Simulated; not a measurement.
# The cost of calculations on CH3PSi2

CH3PSi2 (SMILES C1[Si]2=P[SiH]12) has 7 atoms, and is taken here as neutral and with spin multiplicity 1. A run at the CCSD(T)/def2-TZVP level (160 basis functions) finished in 20 s, on 2 threads of an Intel Xeon Platinum 8259CL (Cascade Lake). Every run below took under a minute.

Neighbour distances include: Si–P 2.13 to 2.21 Å, Si–Si 2.53 Å, Si–C 1.83 to 2.00 Å, Si–H 1.50 Å. Single points, computed with an electronic-structure code. Each run used 2 threads of an Intel Xeon Platinum 8259CL (Cascade Lake).
- PBE0 (def2-TZVPD, 193 functions; also forces): 6.3 s; energy −959.83510 hartree, HOMO–LUMO gap 3.92 eV, dipole 2.43 D
- CCSD(T) (def2-TZVP, 160 functions; 16 frozen orbitals): 20 s; energy −958.79656 hartree, correlation energy −0.59542 hartree

No ratio is drawn from the two times, since the runs differ in settings.

The CCSD(T)/def2-TZVP run was launched with `dft run input.yaml --threads 2 --pin off --max-ram 4350MiB --events-out events.jsonl --progress --plain --runs-dir runs`.

Each time is the wall time of a single run on a shared host, where other jobs can slow it. The program was a development build of December 2026, and later builds may differ in speed. Unless noted, its times include a search for a lower state from other starts. Results belong to these settings; their convergence is not shown here.
